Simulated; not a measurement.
B3AsP2 at 4 levels of theory: results, times and hardware

The system is a crystal of composition B3AsP2. A run at the HSE06 level (6 atoms, 6×6×6 k mesh) needed 3.4 min, on 4 threads of an Arm Neoverse V1. Every run below took under five minutes.

Cell: 6 atoms, space group Imm2, edges of 5.654 Å, angles of 146.4°, 60° and 131.8°, 12.30 Å³ per atom. Single points with forces, stress and bands on a path, run with an electronic-structure code. Settings: no spin polarisation. Hardware for each run: 4 threads of an Arm Neoverse V1.

Method  Basis        k mesh    Gap (eV)  Pressure (GPa)  Largest force (eV/Å)  Wall time  Notes
PBE     PAW, 420 eV  10×10×10  1.14      1.6             0.079                 11 s
r²SCAN  PAW, 500 eV  10×10×10  1.32      0.0             0.001                 21 s       also fields on a grid
HSE06   PAW, 420 eV  6×6×6     1.93      −1.3            0.010                 3.4 min
PBE0    PAW, 420 eV  6×6×6     2.60      −1.4            0.014                 3.5 min

No ratio to PBE is drawn for r²SCAN, HSE06 or PBE0, since the runs differ in settings.

Starting cell: 6 atoms, space group Imm2, edges of 5.674 Å, angles of 146.4°, 60° and 131.8°, 12.43 Å³ per atom. Relaxation of cell and atoms, computed with an electronic-structure code. Settings: plane waves to 500 eV with PAW; an 8×8×8 k mesh; no spin polarisation. r²SCAN took 40 s on 4 threads of an Arm Neoverse V1. Result: relaxed volume 12.30 Å³/atom, gap 1.33 eV.

The HSE06 run was launched with:
    dft run input.yaml --threads 4 --pin off --max-ram 6451MiB --backend cpu --events-out ev --progress --plain --runs-dir out

Times are wall-clock times, each measured once on a host shared with other jobs, which makes it rough. The times of the program are those of a development build of December 2026. Gaps are read on the k mesh, which can miss the band edges. The results hold for the settings shown, and need not be converged.
